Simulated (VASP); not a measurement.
# Sr2CaAs2: results and run times by method

The system is a crystal of composition Sr2CaAs2. A run at the r²SCAN level (5 atoms, 6×6×4 k mesh) finished in 4.0 min in VASP, with 1 MPI rank on an AMD EPYC 9R45 (Zen 5). Every run below took under five minutes.

Cell: 5 atoms, space group P-3m1, edges of 5.159, 5.159 and 6.737 Å, angles of 90°, 90° and 60°, 31.06 Å³ per atom. Single point with forces and stress, run with VASP 6.6.1. Settings: plane waves to 520 eV with PAW (As, Ca_sv, Sr_sv); a 6×6×4 k mesh; no spin polarisation. r²SCAN took 4.0 min with 1 MPI rank on an AMD EPYC 9R45 (Zen 5). Result: gap 0.87 eV, pressure 0.1 GPa, largest force 0.013 eV/Å.

The time of r²SCAN includes a first step with PBE, which took 54 s.

Another cell: 5 atoms, space group P-3m1, edges of 5.159, 5.159 and 6.737 Å, angles of 90°, 90° and 120°, 31.06 Å³ per atom. Single point with forces and stress, run with VASP 6.6.1. Settings: plane waves to 520 eV with PAW (As, Ca_sv, Sr_sv); a 6×6×4 k mesh; no spin polarisation. LDA took 56 s with 1 MPI rank on an AMD EPYC 9R45 (Zen 5). Result: gap 0.54 eV, pressure −2.6 GPa, largest force 0.052 eV/Å.

Each step of the r²SCAN run was launched with `mpirun -np 1 vasp_std > vasp.out`.

Each time is the wall time of a single run on a host shared with other jobs, which makes it rough. Gaps are read on the k mesh, which can miss the band edges. The results hold for the settings shown, and need not be converged.
